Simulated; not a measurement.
# How long does CCSD(T) take for C6H10?

C6H10 has 16 atoms, and is taken here with a charge of +1 and with spin multiplicity 2. A run at the CCSD(T)/def2-TZVPP level (326 basis functions) took 42 s, on one NVIDIA H100 GPU and 2 threads of an AMD EPYC 7R13 (Zen 3). Every run below took under a minute.

Neighbour distances: C–C 1.20 to 1.53 Å, C–H 1.09 to 1.10 Å. Single points, run with an electronic-structure code. Settings: unrestricted. Each run used one NVIDIA H100 GPU and 2 threads of an AMD EPYC 7R13 (Zen 3).

| Method | Basis | Energy (hartree) | Correlation energy (hartree) | Wall time | Notes |
| --- | --- | --- | --- | --- | --- |
| PBE-D4 | def2-TZVPP (326 functions) | −234.03567 | – | 17 s |  |
| r²SCAN-D4 | def2-TZVPP (326 functions) | −234.20856 | – | 24 s |  |
| B3LYP-D4 | def2-TZVPP (326 functions) | −234.37972 | – | 23 s |  |
| PBE0-D4 | def2-TZVPP (326 functions) | −234.06568 | – | 21 s |  |
| ωB97M-V | def2-TZVPP (326 functions) | −234.22141 | – | 22 s |  |
| B2PLYP | def2-TZVPP (326 functions) | −234.12369 | – | 17 s | 6 frozen orbitals |
| MP2 | def2-QZVPP (642 functions) | −233.77774 | −0.99771 | 34 s | 6 frozen orbitals |
| CCSD(T) | def2-TZVPP (326 functions) | −233.81401 | −1.04479 | 42 s | 6 frozen orbitals |

No ratio to PBE-D4/def2-TZVPP is drawn for the higher levels, because of different settings or searches for a lower state.

The CCSD(T)/def2-TZVPP run was launched with `dft run in.yaml --threads 2 --pin off --events-out ev --progress --plain --max-ram 32768MiB --backend cuda --devices 0, --max-vram 18GiB`.

Times are wall-clock times, each measured once on a shared host, where other jobs can slow it. Other jobs may have used the GPU too. The times of the program are those of a development build of December 2026. Unless noted, its times include a search for a lower state from other starts. The results hold for the settings shown, and need not be converged.
